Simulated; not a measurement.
C2H5NOSSi at 11 levels of theory: results, times and hardware

C2H5NOSSi has 11 atoms, and is taken here as neutral and with spin multiplicity 1. A run at the CCSD(T)/def2-TZVPP level (278 basis functions) needed 5.5 min, on 4 threads of an Arm Neoverse V1.

Neighbour distances include: C–S 1.73 Å, Si–N 1.71 Å, Si–C 1.85 Å, C–O 1.28 Å. Single points, computed with an electronic-structure code. Each one ran with 4 threads of an Arm Neoverse V1.

Method     Basis                       Energy (hartree)  Correlation energy (hartree)  HOMO–LUMO gap (eV)  Dipole (D)  Wall time  Notes
BLYP-D4    def2-TZVPP (278 functions)  −896.86449        –                             2.08                –           2.9 s
revPBE-D4  def2-TZVPP (278 functions)  −896.73851        –                             2.07                –           3.0 s
B97M-V     def2-TZVPP (278 functions)  −896.69453        –                             2.69                –           13 s
r²SCAN-D4  def2-TZVPP (278 functions)  −896.73561        –                             2.47                4.17        6.5 s      also forces
HSE06-D4   def2-TZVPP (278 functions)  −896.37689        –                             3.55                –           4.9 s
PBE0-D4    def2-TZVPP (278 functions)  −896.40139        –                             4.34                –           4.4 s
ωB97X-V    def2-TZVPP (278 functions)  −896.71620        –                             8.96                –           11 s
B2PLYP     def2-TZVPP (278 functions)  −896.49035        –                             –                   –           9.5 s      14 frozen orbitals
MP2        def2-QZVPP (518 functions)  −895.58027        −1.12555                      –                   –           41 s       14 frozen orbitals
RPA@PBE    def2-TZVPP (278 functions)  −896.05138        −1.71572                      –                   –           9.0 s      14 frozen orbitals
CCSD(T)    def2-TZVPP (278 functions)  −895.56874        −1.14416                      –                   –           5.5 min    14 frozen orbitals

At the same numerical settings on the same kind of machine, B2PLYP/def2-TZVPP took about 3.3 times as long as BLYP-D4/def2-TZVPP, RPA@PBE/def2-TZVPP about 3.1 times and CCSD(T)/def2-TZVPP about 110 times. No ratio to BLYP-D4/def2-TZVPP is drawn for r²SCAN-D4/def2-TZVPP or MP2/def2-QZVPP, since the runs differ in settings.

The CCSD(T)/def2-TZVPP run was launched with:
    dft run in.yaml --threads 4 --pin off --events-out ev --progress --plain --max-ram 10444MiB

Times are wall-clock times, each measured once on a host shared with other jobs, which makes it rough. The program was a development build of December 2026, and later builds may differ in speed. Unless noted, its times include a search for a lower state from other starts. Results belong to these settings; their convergence is not shown here.
